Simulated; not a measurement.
# How long does CCSD(T) take for Cs2H2?

Cs2H2 has 4 atoms, and is taken here as neutral and with spin multiplicity 3, which need not be its ground state. A run at the CCSD(T)/def2-TZVPP level (100 basis functions) took 6.0 s, on 4 threads of an Arm Neoverse V2, building on an earlier run. Every run below took under ten seconds.

Neighbour distances: H–H 0.75 Å. No bond of normal length joins Cs, Cs and H2, which come within 4.06 Å. Single points, computed with an electronic-structure code. Settings: unrestricted; core potential; started from an earlier run. Each one ran with 4 threads of an Arm Neoverse V2.

| Method | Basis | Energy (hartree) | Correlation energy (hartree) | Wall time | Notes |
| --- | --- | --- | --- | --- | --- |
| LDA | def2-TZVP (70 functions) | −41.28135 | – | 0.55 s | no search from other starts |
| PBE-D4 | def2-TZVP (70 functions) | −41.47263 | – | 1.1 s | no search from other starts |
| B97M-V | def2-TZVP (70 functions) | −41.47902 | – | 6.0 s | no search from other starts |
| r²SCAN-D4 | def2-TZVP (70 functions) | −41.47025 | – | 2.1 s | no search from other starts |
| PBE0-D4 | def2-TZVP (70 functions) | −41.45925 | – | 2.3 s |  |
| r²SCAN0-D4 | def2-TZVP (70 functions) | −41.43765 | – | 2.1 s | no search from other starts |
| r²SCANh-D4 | def2-TZVP (70 functions) | −41.45730 | – | 2.1 s | no search from other starts |
| PBE-QIDH | def2-TZVP (70 functions) | −41.32423 | – | 1.4 s | no frozen orbitals; no search from other starts |
| MP2 | def2-TZVP (70 functions) | −41.07676 | −0.23920 | 0.25 s | no frozen orbitals; no search from other starts |
| RPA@PBE | def2-TZVP (70 functions) | −41.23176 | −0.40149 | 1.3 s | no frozen orbitals; no search from other starts |
| CCSD(T) | def2-TZVPP (100 functions) | −41.19610 | −0.35801 | 6.0 s | no frozen orbitals; no search from other starts |

No ratio to PBE-D4/def2-TZVP is drawn for the higher levels, because of different settings or a start from an earlier run.

The CCSD(T)/def2-TZVPP run was launched with `dft run in.yaml --threads 4 --pin off --events-out ev --progress --plain --max-ram 3916MiB`.

Times are wall-clock times, each measured once on a host shared with other jobs, which makes it rough. The program was a development build of December 2026, and later builds may differ in speed. Unless noted, its times include a search for a lower state from other starts. The results hold for the settings shown, and need not be converged.
